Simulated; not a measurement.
# How long does PBE0 take for GaN2H6OCl?

GaN2H6OCl has 11 atoms, and is taken here as neutral and with spin multiplicity 1. A geometry optimisation at the PBE0/def2-SVP level (122 basis functions) needed 66 s, on 4 threads of an Intel Xeon Platinum 8259CL (Cascade Lake). Every run below took under five minutes.

Neighbour distances at the start include: Ga–Cl 2.16 Å, Ga–O 1.79 Å, Ga–N 1.81 Å, O–H 0.96 Å. No bond of normal length joins GaNH3OCl and NH3, which come within 2.21 Å. Geometry optimisation, computed with an electronic-structure code. Settings: def2-SVP (122 functions). PBE0 took 66 s on 4 threads of an Intel Xeon Platinum 8259CL (Cascade Lake). Result: energy −2572.39157 hartree, dipole 3.56 D.

Neighbour distances at the start include: Ga–Cl 2.16 Å, Ga–O 1.80 Å, Ga–N 1.82 Å, O–H 0.98 Å. No bond of normal length joins GaNH3OCl and NH3, which come within 2.21 Å. Geometry optimisation, run with an electronic-structure code. Settings: def2-SVP (122 functions). PBE-D4 took 26 s on 4 threads of an Arm Neoverse V1. Result: energy −2572.30828 hartree, dipole 3.43 D.

The PBE0 run was launched with `dft run input.yaml --threads 4 --pin off --max-ram 5120MiB --backend cpu --events-out ev --progress --plain --runs-dir out`.

Each time is the wall time of a single run on a host shared with other jobs, which makes it rough. The times of the program are those of a development build of December 2026. Unless noted, its times include a search for a lower state from other starts. Results belong to these settings; their convergence is not shown here.
